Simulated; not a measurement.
Timings for Si4N: PBE, PBE0 and more

Si4N has 5 atoms, and is taken here with a charge of −1 and with spin multiplicity 1. A run at the PBE0-D4/def2-TZVPD level (209 basis functions) finished in 3.9 s, on 4 threads of an Arm Neoverse V1.

Neighbour distances: Si–Si 2.34 to 2.43 Å, Si–N 1.71 to 2.03 Å. Single points, computed with an electronic-structure code. Settings: def2-TZVPD (209 functions); no search from other starts. Each one ran with 4 threads of an Arm Neoverse V1.

Method     Energy (hartree)  HOMO–LUMO gap (eV)  Wall time  Notes
PBE-D4     −1212.14629       0.61                2.2 s      started from an earlier run
r²SCAN-D4  −1212.62804       0.72                6.0 s      started from an earlier run
PBE0-D4    −1212.21999       1.82                3.9 s

No ratio to PBE-D4 is drawn for r²SCAN-D4 or PBE0-D4, because of different settings or a start from an earlier run. The highest filled level lies above zero in at least one run, where the extra charge is then held only by the finite basis.

The PBE0-D4 run was launched with:
    dft run in.yaml --threads 4 --pin off --events-out ev --progress --plain --max-ram 4787MiB

Times are wall-clock times, each measured once on a host shared with other jobs, which makes it rough. The times of the program are those of a development build of December 2026. Results belong to these settings; their convergence is not shown here.
